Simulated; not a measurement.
# C3H5NOSSi at 3 levels of theory: results, times and hardware

C3H5NOSSi (SMILES [SiH3]Sc1cocn1) has 12 atoms, and is taken here as neutral and with spin multiplicity 1. A run at the CCSD(T)/def2-SVP level (131 basis functions) needed 15 s, on 4 threads of an Arm Neoverse V1.

Neighbour distances include: Si–S 2.17 Å, C–S 1.76 Å, C–O 1.34 to 1.37 Å, C–N 1.30 to 1.38 Å. Single points, computed with an electronic-structure code. Each one ran with 4 threads of an Arm Neoverse V1.
- MP2 (def2-TZVPP, 309 functions; 15 frozen orbitals): 8.1 s; energy −933.59424 hartree, correlation energy −1.19807 hartree
- CCSD(T) (def2-SVP, 131 functions; 15 frozen orbitals): 15 s; energy −932.91870 hartree, correlation energy −1.04755 hartree

No cost ratio is given, since the runs differ in settings.

Another geometry was used too. Neighbour distances include: Si–S 2.18 Å, C–S 1.72 Å, C–O 1.33 to 1.36 Å, C–N 1.29 to 1.37 Å. Single point, computed with an electronic-structure code. Settings: def2-SVP (131 functions); no search from other starts. r²SCAN-D4 took 1.8 s on 4 threads of an Arm Neoverse V1. Result: energy −934.39363 hartree.

The CCSD(T)/def2-SVP run was launched with `dft run input.yaml --threads 4 --pin off --max-ram 7830MiB --events-out events.jsonl --progress --plain --runs-dir runs`.

Times are wall-clock times, each measured once on a host shared with other jobs, which makes it rough. The times of the program are those of a development build of December 2026. Unless noted, its times include a search for a lower state from other starts. Results belong to these settings; their convergence is not shown here.
